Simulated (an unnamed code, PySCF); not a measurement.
# What PBE0 cost for C6H18Si2

C6H18Si2 (SMILES C[Si](C)(C)[Si](C)(C)C) has 26 atoms, and is taken here as neutral and with spin multiplicity 1. An NMR calculation at the PBE0/pcSseg-1 level (240 basis functions) needed 53 s in PySCF, on 1 thread of an Intel Xeon Platinum 8488C (Sapphire Rapids).

Neighbour distances: Si–Si 2.35 Å, Si–C 1.89 Å, C–H 1.10 Å. NMR calculations, run with PySCF 2.14.0 (with in-house routines). Settings: pcSseg-1 (240 functions); density fitting. Each run used 1 thread of an Intel Xeon Platinum 8488C (Sapphire Rapids).

| Method | Mean C shielding (ppm) | Mean H shielding (ppm) | HOMO–LUMO gap (eV) | Wall time | Notes |
| --- | --- | --- | --- | --- | --- |
| PBE0 | 187.4 | 31.21 | 7.78 | 53 s | continuum solvent, cyclohexane |
| WP04 | 174.6 | 31.51 | 7.65 | 53 s | continuum solvent, chloroform |
| ωB97X-D | 187.9 | 31.33 | 11.35 | 68 s | continuum solvent, chloroform |

No ratio to PBE0 is drawn for WP04 or ωB97X-D, since the runs differ in settings.

Neighbour distances at the start: Si–Si 2.35 Å, Si–C 1.91 Å, C–H 1.07 to 1.09 Å. Geometry optimisation, run with the unnamed code. Settings: def2-SVP (210 functions), PBE-D4. Result: energy −817.53570 hartree.

Times are wall-clock times, each measured once on a host shared with other jobs, which makes it rough. Results belong to these settings; their convergence is not shown here.
